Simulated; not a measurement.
Ti3SnO8: results and run times by method

The system is a crystal of composition Ti3SnO8. A run at the HSE06 level (12 atoms, 6×2×4 k mesh) finished in 94 s, on one NVIDIA H100 GPU and 2 threads of an AMD EPYC 7R13 (Zen 3). Every run below took under five minutes.

Cell: 12 atoms, space group Pmm2, edges of 3.107, 7.478 and 5.761 Å, angles of 90°, 11.15 Å³ per atom. Single points with forces, stress and bands on a path, run with an electronic-structure code. Settings: no spin polarisation. Each one ran with one NVIDIA H100 GPU and 2 threads of an AMD EPYC 7R13 (Zen 3).

Method  Basis        k mesh  Gap (eV)  Pressure (GPa)  Largest force (eV/Å)  Wall time  Notes
PBE     PAW, 420 eV  8×4×4   2.78      5.7             0.480                 12 s       also fields on a grid
r²SCAN  PAW, 500 eV  8×4×4   3.13      0.0             0.003                 15 s
HSE06   PAW, 420 eV  6×2×4   4.38      −2.3            0.371                 94 s
PBE0    PAW, 420 eV  6×2×4   5.14      −2.4            0.371                 86 s       also fields on a grid

No ratio to PBE is drawn for r²SCAN, HSE06 or PBE0, since the runs differ in settings. A busy host probably lengthened the runs of PBE and r²SCAN.

Starting cell: 12 atoms, space group Pmm2, edges of 3.085, 7.597 and 6.577 Å, angles of 90°, 12.85 Å³ per atom. Relaxations of cell and atoms, run with an electronic-structure code. Further output: fields on a grid. Settings: an 8×4×4 k mesh; no spin polarisation. Each run used one NVIDIA H100 GPU and 2 threads of an AMD EPYC 7R13 (Zen 3).

Method  Basis        Relaxed volume (Å³/atom)  Gap (eV)  Wall time
PBEsol  PAW, 420 eV  11.08                     2.76      49 s
r²SCAN  PAW, 500 eV  11.16                     3.13      26 s

No cost ratio is given, since the runs differ in settings.

Times are wall-clock times, each measured once on a shared host, where other jobs can slow it. Other jobs may have used the GPU too. The times of the program are those of a development build of December 2026. Gaps are read on the k mesh, which can miss the band edges. The results hold for the settings shown, and need not be converged.
